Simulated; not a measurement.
# Ga26As27: results and run times by method

The system is a supercell of composition Ga26As27 with a charge of −3 per cell. A run at the HSE06 level (53 atoms, 1×1×1 shifted k mesh) needed 20 s, on one NVIDIA H100 GPU and 4 threads of an AMD EPYC 7R13 (Zen 3).

Cell: 53 atoms, edges of 12.017 Å, angles of 60°, 23.15 Å³ per atom. Single points with forces, run with an electronic-structure code. Settings: no spin polarisation. Hardware for each run: one NVIDIA H100 GPU and 4 threads of an AMD EPYC 7R13 (Zen 3).

| Method | Basis | k mesh | Gap (eV) | Largest force (eV/Å) | Wall time |
| --- | --- | --- | --- | --- | --- |
| PBE | PAW (an earlier set), 420 eV | 2×2×2 shifted | 0.90 | 0.365 | 3.8 s |
| r²SCAN | PAW (an earlier set), 500 eV | 1×1×1 shifted | 1.23 | 0.467 | 3.5 s |
| HSE06 | PAW (an earlier set), 420 eV | 1×1×1 shifted | – | 0.355 | 20 s |

No ratio to PBE is drawn for r²SCAN or HSE06, since the runs differ in settings. At one k point in this cell, the results of HSE06 may be off.

Each time is the wall time of a single run on a host shared with other jobs, which makes it rough. Other jobs may have used the GPU too. The times of the program are those of a development build of December 2026. Gaps lie between the cell's highest filled and lowest empty level on the k mesh. The results hold for the settings shown, and need not be converged.
